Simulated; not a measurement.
# CaMgSe2 at 3 levels of theory: results, times and hardware

The system is a crystal of composition CaMgSe2. A run at the HSE06 level (4 atoms, 4×4×4 k mesh) finished in 45 s, on 4 threads of an Arm Neoverse V2. Every run below took under a minute.

Cell: 4 atoms, space group P4/mmm, edges of 4.018, 4.018 and 5.758 Å, angles of 90°, 23.24 Å³ per atom. Single points with forces, stress and bands on a path, computed with an electronic-structure code. Settings: no spin polarisation. Hardware for each run: 4 threads of an Arm Neoverse V2.

| Method | Basis | k mesh | Gap (eV) | Pressure (GPa) | Wall time |
| --- | --- | --- | --- | --- | --- |
| PBE | PAW, 420 eV | 6×6×4 | 1.32 | 1.6 | 1.9 s |
| r²SCAN | PAW, 500 eV | 6×6×4 | 1.97 | 0.8 | 4.3 s |
| HSE06 | PAW, 420 eV | 4×4×4 | 2.15 | 0.8 | 45 s |

No ratio to PBE is drawn for r²SCAN or HSE06, since the runs differ in settings.

The HSE06 run was launched with `dft run input.yaml --threads 4 --pin off --max-ram 3686MiB --backend cpu --events-out ev --progress --plain --runs-dir out`.

Times are wall-clock times, each measured once on a host shared with other jobs, which makes it rough. The program was a development build of December 2026, and later builds may differ in speed. Gaps are read on the k mesh, which can miss the band edges. The results hold for the settings shown, and need not be converged.
